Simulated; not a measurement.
# How long does r²SCAN0 take for C4H9N?

C4H9N (SMILES C=C(N)CC) has 14 atoms, and is taken here as neutral and with spin multiplicity 3, which need not be its ground state. A run at the r²SCAN0-D3(BJ)/def2-mTZVPP level (145 basis functions) needed 5.5 s, on 4 threads of an Arm Neoverse V2. Every run below took under ten seconds.

Neighbour distances: C–N 1.39 Å, C–C 1.34 to 1.52 Å, N–H 1.01 Å, C–H 1.08 to 1.10 Å. Single point with forces, run with an electronic-structure code. Settings: def2-mTZVPP (145 functions); unrestricted. r²SCAN0-D3(BJ) took 5.5 s on 4 threads of an Arm Neoverse V2. Result: energy −212.35588 hartree, dipole 1.34 D.

Another geometry was used too. Neighbour distances: C–N 1.43 Å, C–C 1.33 to 1.55 Å, N–H 1.00 to 1.09 Å, C–H 1.04 to 1.14 Å. The geometry need not be a minimum. Single point, run with an electronic-structure code. Settings: cc-pVDZ (115 functions); unrestricted. B97 took 4.9 s on 4 threads of an Arm Neoverse V2. Result: energy −212.34482 hartree.

The r²SCAN0-D3(BJ)/def2-mTZVPP run was launched with `dft run in.yaml --threads 4 --pin off --events-out ev --progress --plain --max-ram 10444MiB`.

Times are wall-clock times, each measured once on a host shared with other jobs, which makes it rough. The program was a development build of December 2026, and later builds may differ in speed. Unless noted, its times include a search for a lower state from other starts. The results hold for the settings shown, and need not be converged.
